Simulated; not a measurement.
How long does PBE0 take for Ga6N6H18?

Ga6N6H18 has 30 atoms, and is taken here as neutral and with spin multiplicity 1. A run at the PBE0-D4/def2-TZVP level (582 basis functions) needed 6.5 s, on one NVIDIA H100 GPU and 2 threads of an AMD EPYC 7R13 (Zen 3), building on an earlier run.

Neighbour distances: Ga–N 1.93 to 2.02 Å, Ga–H 1.58 to 1.62 Å, N–H 1.03 to 1.04 Å. Single points, run with an electronic-structure code. Settings: def2-TZVP (582 functions); no search from other starts; density fitting; started from an earlier run. Each run used one NVIDIA H100 GPU and 2 threads of an AMD EPYC 7R13 (Zen 3).

Method     Energy (hartree)  HOMO–LUMO gap (eV)  Dipole (D)  Wall time  Notes
PBE-D4     −11886.82358      4.76                –           4.6 s
r²SCAN-D4  −11888.74385      5.53                –           6.0 s
PBE0-D4    −11887.09483      6.75                7.77        6.5 s      also forces

No ratio to PBE-D4 is drawn for r²SCAN-D4 or PBE0-D4, because of different settings or a start from an earlier run.

The PBE0-D4 run was launched with:
    dft run in.yaml --threads 2 --pin off --events-out ev --progress --plain --max-ram 32768MiB --backend cuda --devices 0, --max-vram 18GiB

Times are wall-clock times, each measured once on a host shared with other jobs, which makes it rough. Other jobs may have used the GPU too. The program was a development build of December 2026, and later builds may differ in speed. The results hold for the settings shown, and need not be converged.
